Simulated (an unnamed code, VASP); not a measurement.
The cost of calculations on MoRu

The system is a crystal of composition MoRu. A relaxation of cell and atoms at the B3LYP level (2 atoms, 6×6×3 k mesh) took 67 s in the unnamed code, on 2 threads of an Arm Neoverse V1.

Starting cell: 2 atoms, space group P-6m2, edges of 2.777, 2.777 and 4.464 Å, angles of 90°, 90° and 120°, 14.91 Å³ per atom. Relaxations of cell and atoms, computed with the unnamed code. Settings: no spin polarisation.

Method   Basis        k mesh   Relaxed volume (Å³/atom)  Gap (eV)  Wall time  Hardware                                            Notes
PBE      PAW, 420 eV  11×11×6  14.78                     none      20 s       2 threads, AMD EPYC (Zen 3)
r²SCAN   PAW, 500 eV  11×11×6  14.54                     none      27 s       2 threads, Arm Neoverse V1
HF       PAW, 420 eV  6×6×3    14.18                     none      3.0 min    1 × NVIDIA H100 + 2 threads, AMD EPYC 7R13 (Zen 3)
B3LYP    PAW, 420 eV  6×6×3    14.76                     none      67 s       2 threads, Arm Neoverse V1                          also fields on a grid
HSE06    PAW, 420 eV  6×6×3    14.20                     none      64 s       2 threads, Arm Neoverse V1                          also fields on a grid
PBEsol0  PAW, 420 eV  6×6×3    13.88                     none      1.7 min    1 × NVIDIA H100 + 2 threads, AMD EPYC 7R13 (Zen 3)

No ratio to PBE is drawn for the higher levels, since the runs differ in hardware and settings.

The cell is the same as at the start above. Single points with forces and stress, run with VASP 6.6.1. Settings: no spin polarisation.

Method  Basis                       k mesh    Gap (eV)  Pressure (GPa)  Hardware
PBEsol  PAW (Mo_sv, Ru_pv), 500 eV  24×24×12  none      −11.2           1 MPI rank, AMD EPYC (Zen 5)
r²SCAN  PAW (Mo_sv, Ru_pv), 550 eV  21×21×12  none      −6.1            1 MPI rank, AMD EPYC (Zen 5)
PBE0    PAW (Mo_sv, Ru_pv), 400 eV  6×6×4     none      −13.1           1 MPI rank, Intel Xeon Platinum 8488C (Sapphire Rapids)

The B3LYP run was launched with:
    dft run input.yaml --threads 2 --pin off --max-ram 5632MiB --backend cpu --events-out ev --progress --plain --runs-dir out

Each time is the wall time of a single run on a shared host, where other jobs can slow it. Other jobs may have used the GPU too. The times of the unnamed code are those of a development build of December 2026. The 6×6×3 mesh is coarse, and a denser one would cost more. The results hold for the settings shown, and need not be converged.
